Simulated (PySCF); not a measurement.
# C2DyN2 at 2 levels of theory: results, times and hardware

C2DyN2 has 5 atoms, and is taken here with a charge of +1 and with spin multiplicity 1. A run at the TPSS level (89 basis functions) finished in 4.0 s in PySCF, on 2 threads of an AMD EPYC 9R45 (Zen 5), building on an earlier run.

Neighbour distances: Dy–C 2.25 Å, C–N 1.17 Å. Single points with forces, run with PySCF 2.14.0. Settings: Dy lcecp-1-SVP with ECP55, C def2-SVP, N def2-SVP (89 functions); density fitting; 9 f electrons in the core, outside the multiplicity; started from an earlier run. Each run used 2 threads of an AMD EPYC 9R45 (Zen 5).

| Method | Energy (hartree) | HOMO–LUMO gap (eV) | Wall time |
| --- | --- | --- | --- |
| revPBE | −222.33667 | 3.14 | 3.1 s |
| TPSS | −222.37856 | 3.46 | 4.0 s |

No ratio is drawn from the two times, because of a start from an earlier run.

The TPSS run was launched with `OMP_NUM_THREADS=2 python run.py`.

Times are wall-clock times, each measured once on a shared host, where other jobs can slow it. The results hold for the settings shown, and need not be converged.
